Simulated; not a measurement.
# Timings for C5H4BF3S: HF and r²SCAN

C5H4BF3S (SMILES FC(F)(F)C1=CC=C(S)B1) has 14 atoms, and is taken here as neutral and with spin multiplicity 1. A run at the r²SCAN-D4/def2-SVP level (164 basis functions) needed 9.0 s, on 2 threads of an Arm Neoverse N1.

Neighbour distances include: C–S 1.74 Å, C–F 1.34 to 1.35 Å, C–C 1.35 to 1.48 Å, B–C 1.55 to 1.60 Å. Single points, computed with an electronic-structure code. Hardware for each run: 2 threads of an Arm Neoverse N1.

| Method | Basis | Energy (hartree) | HOMO–LUMO gap (eV) | Wall time | Notes |
| --- | --- | --- | --- | --- | --- |
| r²SCAN-D4 | def2-SVP (164 functions) | −914.67483 | 1.26 | 9.0 s | no search from other starts |
| HF | STO-3G (58 functions) | −900.96330 | – | 0.84 s |  |

No cost ratio is given, since the runs differ in settings.

The r²SCAN-D4/def2-SVP run was launched with `dft run input.yaml --threads 2 --pin off --max-ram 5220MiB --events-out events.jsonl --progress --plain --runs-dir runs`.

Each time is the wall time of a single run on a shared host, where other jobs can slow it. The program was a development build of December 2026, and later builds may differ in speed. Unless noted, its times include a search for a lower state from other starts. The results hold for the settings shown, and need not be converged.
